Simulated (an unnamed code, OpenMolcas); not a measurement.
# How long does CCSD(T) take for CH3BS?

CH3BS (SMILES B1CS1) has 6 atoms, and is taken here as neutral and with spin multiplicity 1. A run at the CCSD(T)/def2-QZVPP level (274 basis functions) took 8.2 min in the unnamed code, on 2 threads of an Arm Neoverse V1.

Neighbour distances include: C–S 1.86 Å, B–S 1.74 Å, B–C 1.53 Å, C–H 1.09 Å. Single points, computed with the unnamed code. Hardware for each run: 2 threads of an Arm Neoverse V1.

| Method | Basis | Energy (hartree) | Correlation energy (hartree) | HOMO–LUMO gap (eV) | Wall time | Notes |
| --- | --- | --- | --- | --- | --- | --- |
| BLYP-D4 | def2-TZVPP (146 functions) | −462.94604 | – | 4.34 | 1.2 s |  |
| PBE-D4 | def2-TZVPP (146 functions) | −462.71010 | – | – | 1.1 s |  |
| B97M-V | def2-TZVPP (146 functions) | −462.88796 | – | 4.94 | 5.5 s |  |
| r²SCAN-D4 | def2-TZVPP (146 functions) | −462.90545 | – | – | 2.5 s |  |
| B3LYP-D4 | def2-TZVPP (146 functions) | −463.00318 | – | – | 1.5 s |  |
| HSE06-D4 | def2-TZVPP (146 functions) | −462.74075 | – | 5.64 | 1.6 s |  |
| ωB97M-V | def2-TZVPP (146 functions) | −462.91658 | – | – | 4.7 s |  |
| PBE-QIDH | def2-TZVPP (146 functions) | −462.65160 | – | – | 2.4 s | 7 frozen orbitals |
| RPA@PBE | def2-TZVPP (146 functions) | −462.56551 | −0.74897 | – | 2.3 s | 7 frozen orbitals |
| CCSD(T) | def2-TZVPP (146 functions) | −462.34060 | −0.49326 | – | 4.8 s | 7 frozen orbitals |
| CCSD(T) | def2-QZVPP (274 functions) | −462.38335 | −0.52212 | – | 8.2 min | 7 frozen orbitals |

At the same numerical settings on the same kind of machine, PBE-QIDH/def2-TZVPP took about 1.9 times as long as BLYP-D4/def2-TZVPP, RPA@PBE/def2-TZVPP about 1.8 times and CCSD(T)/def2-TZVPP about 3.9 times. No ratio to BLYP-D4/def2-TZVPP is drawn for some of the others, because of different settings or possibly different loads on the hosts.

Another geometry was used too. Neighbour distances include: C–S 1.85 Å, B–S 1.72 Å, B–C 1.54 Å, C–H 1.08 Å. Single points, computed with OpenMolcas 26.06. Each run used 1 thread of an Arm Neoverse V1.

| Method | Basis | Energy (hartree) | Correlation energy (hartree) | HOMO–LUMO gap (eV) | Dipole (D) | Notes |
| --- | --- | --- | --- | --- | --- | --- |
| BP86 | 6-31G* (52 functions) | −462.94917 | – | 4.52 | 1.02 | also forces |
| B3LYP | 6-31G* (52 functions) | −462.93406 | – | 6.19 | 1.10 | also forces |
| MP2 | cc-pVTZ (136 functions) | −462.28999 | −0.43973 | – | – | 7 frozen orbitals |
| CISD | 6-311G** (81 functions) | −462.18450 | −0.35365 | – | – | 7 frozen orbitals |

At the same numerical settings on the same kind of machine, B3LYP/6-31G* took about as long as BP86/6-31G*. No ratio to BP86/6-31G* is drawn for MP2/cc-pVTZ or CISD/6-311G**, since the runs differ in settings.

The CCSD(T)/def2-QZVPP run was launched with `dft run in.yaml --threads 2 --pin off --events-out ev --progress --plain --max-ram 4352MiB`.

Each time is the wall time of a single run on a shared host, where other jobs can slow it. The times of the unnamed code are those of a development build of December 2026. Unless noted, its times include a search for a lower state from other starts. The results hold for the settings shown, and need not be converged.
